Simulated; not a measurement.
# The cost of calculations on C10H6F12MgO6

C10H6F12MgO6 has 35 atoms, and is taken here as neutral and with spin multiplicity 1. A run at the RPA@PBE/def2-SVP level (440 basis functions) finished in 7.5 s, on one NVIDIA H100 GPU and 2 threads of an AMD EPYC 7R13 (Zen 3), building on an earlier run.

Neighbour distances include: Mg–O 2.04 to 2.10 Å, C–F 1.34 Å, C–O 1.26 Å, C–C 1.40 to 1.54 Å. Single points, run with an electronic-structure code. Settings: no search from other starts. Hardware for each run: one NVIDIA H100 GPU and 2 threads of an AMD EPYC 7R13 (Zen 3).

| Method | Basis | Energy (hartree) | Correlation energy (hartree) | HOMO–LUMO gap (eV) | Dipole (D) | Wall time | Notes |
| --- | --- | --- | --- | --- | --- | --- | --- |
| PBE-D4 | def2-TZVP (936 functions) | −2233.22734 | – | 3.09 | 4.29 | 9.5 s | density fitting; started from an earlier run; also forces |
| r²SCAN-D4 | def2-TZVP (936 functions) | −2234.45480 | – | 3.40 | – | 8.5 s | density fitting; started from an earlier run |
| HF | STO-3G (155 functions) | −2194.39353 | – | 11.72 | – | 2.0 s |  |
| BHLYP-D4 | def2-TZVP (936 functions) | −2234.49819 | – | 7.01 | – | 5.5 s | density fitting; started from an earlier run |
| PBE0-D4 | def2-TZVP (936 functions) | −2233.22629 | – | 5.02 | – | 6.5 s | density fitting; started from an earlier run |
| MP2 | def2-SVP (440 functions) | −2227.44822 | −4.64395 | – | – | 4.6 s | 29 frozen orbitals; started from an earlier run |
| RPA@PBE | def2-SVP (440 functions) | −2229.34779 | −6.83006 | – | – | 7.5 s | 29 frozen orbitals; started from an earlier run |

No ratio to PBE-D4/def2-TZVP is drawn for the higher levels, since the runs differ in settings.

The RPA@PBE/def2-SVP run was launched with `dft run in.yaml --threads 2 --pin off --events-out ev --progress --plain --max-ram 22528MiB --backend cuda --devices 0, --max-vram 18GiB`.

Times are wall-clock times, each measured once on a shared host, where other jobs can slow it. Other jobs may have used the GPU too. The times of the program are those of a development build of December 2026. The results hold for the settings shown, and need not be converged.
